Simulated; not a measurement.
# GaGePH6: results and run times by method

GaGePH6 (SMILES [PH2][GaH2-][GeH2+]) has 9 atoms, and is taken here as neutral and with spin multiplicity 1. A run at the r²SCAN-D4/def2-SVP level (112 basis functions) finished in 2.4 s, on 2 threads of an Arm Neoverse V2. Every run below took under ten seconds.

Neighbour distances include: Ga–Ge 2.57 Å, Ga–P 2.35 Å, Ge–H 1.59 Å, Ga–H 1.57 Å. Single points, computed with an electronic-structure code. Each one ran with 2 threads of an Arm Neoverse V2.
- r²SCAN-D4 (def2-SVP, 112 functions; no search from other starts): 2.4 s; energy −4346.11564 hartree, HOMO–LUMO gap 2.77 eV
- HF (STO-3G, 51 functions): 0.36 s; energy −4292.97015 hartree

No ratio is drawn from the two times, since the runs differ in settings.

The r²SCAN-D4/def2-SVP run was launched with `dft run input.yaml --threads 2 --pin off --max-ram 4350MiB --events-out events.jsonl --progress --plain --runs-dir runs`.

Each time is the wall time of a single run on a shared host, where other jobs can slow it. The program was a development build of December 2026, and later builds may differ in speed. Unless noted, its times include a search for a lower state from other starts. Results belong to these settings; their convergence is not shown here.
